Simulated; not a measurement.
# How long does r²SCAN take for C2H2Al2B?

C2H2Al2B has 7 atoms, and is taken here with a charge of −1 and with spin multiplicity 1. A run at the r²SCAN-D4/def2-SVPD level (124 basis functions) finished in 2.8 s, on 2 threads of an Arm Neoverse V1. Every run below took under ten seconds.

Neighbour distances include: Al–Al 2.62 Å, Al–C 2.01 to 2.04 Å, C–C 1.44 Å, B–C 1.49 Å. Single points, computed with an electronic-structure code. Hardware for each run: 2 threads of an Arm Neoverse V1.

| Method | Basis | Energy (hartree) | Wall time | Notes |
| --- | --- | --- | --- | --- |
| r²SCAN-D4 | def2-SVPD (124 functions) | −586.69859 | 2.8 s | no search from other starts |
| HF | STO-3G (35 functions) | −577.99975 | 0.74 s |  |

No ratio is drawn from the two times, since the runs differ in settings.

The r²SCAN-D4/def2-SVPD run was launched with `dft run input.yaml --threads 2 --pin off --max-ram 4350MiB --events-out events.jsonl --progress --plain --runs-dir runs`.

Times are wall-clock times, each measured once on a host shared with other jobs, which makes it rough. The times of the program are those of a development build of December 2026. Unless noted, its times include a search for a lower state from other starts. The results hold for the settings shown, and need not be converged.
